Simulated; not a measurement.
# Timings for Mg6Ga16Sn2O32: PBEsol and HSE06

The system is a supercell of composition Mg6Ga16Sn2O32. A run at the HSE06 level (56 atoms, 1×1×1 shifted k mesh) took 3.6 min, on 7 threads of an Arm Neoverse V2. Every run below took under five minutes.

Starting cell: 56 atoms, edges of 8.360 Å, angles of 90°, 10.43 Å³ per atom. Relaxation of the atoms, computed with an electronic-structure code. Further output: populations. Settings: plane waves to 420 eV with PAW; a 1×1×1 shifted k mesh; no spin polarisation; symmetry off. PBEsol took 44 s on 7 threads of an Arm Neoverse V2. Result: gap 1.58 eV.

Cell: 56 atoms, edges of 8.360 Å, angles of 90°, 10.43 Å³ per atom. Its atoms' positions may differ from those above. Single point with forces, populations and analysis of states, run with an electronic-structure code. Settings: plane waves to 420 eV with PAW; a 1×1×1 shifted k mesh; no spin polarisation; symmetry off. HSE06 took 3.6 min on 7 threads of an Arm Neoverse V2. Result: gap 2.58 eV, largest force 0.392 eV/Å.

The HSE06 run was launched with `dft run in.yaml --threads 7 --pin off --max-ram 13300MiB --runs-dir r --events-out ev --progress --plain`.

Each time is the wall time of a single run on a shared host, where other jobs can slow it. The times of the program are those of a development build of December 2026. Gaps lie between the cell's highest filled and lowest empty level on the k mesh. The 1×1×1 mesh is coarse, and a denser one would cost more. The results hold for the settings shown, and need not be converged.
